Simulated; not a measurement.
The cost of calculations on Sn3Se6

The system is a sheet of composition Sn3Se6. A run at the HSE06 level (9 atoms, 6×6×1 k mesh) finished in 2.2 min, on 8 threads of an AMD EPYC 7R43 (Zen 3).

Cell: 9 atoms, edges of 3.811, 3.811 and 54.548 Å, angles of 90°, 90° and 120°. Single points, run with an electronic-structure code. Settings: no spin polarisation. Hardware for each run: 8 threads of an AMD EPYC 7R43 (Zen 3).

Method  Basis        k mesh   Gap (eV)  Wall time  Notes
PBE     PAW, 420 eV  12×12×1  0.62      9.0 s
r²SCAN  PAW, 500 eV  12×12×1  0.91      22 s       also fields on a grid
HSE06   PAW, 420 eV  6×6×1    1.24      2.2 min

No ratio to PBE is drawn for r²SCAN or HSE06, since the runs differ in settings.

The HSE06 run was launched with:
    dft run input.yaml --threads 8 --pin off --max-ram 32768MiB --backend cpu --events-out ev --progress --plain --runs-dir out

Each time is the wall time of a single run on a host shared with other jobs, which makes it rough. The times of the program are those of a development build of December 2026. Gaps are read on the k mesh, which can miss the band edges. Results belong to these settings; their convergence is not shown here.
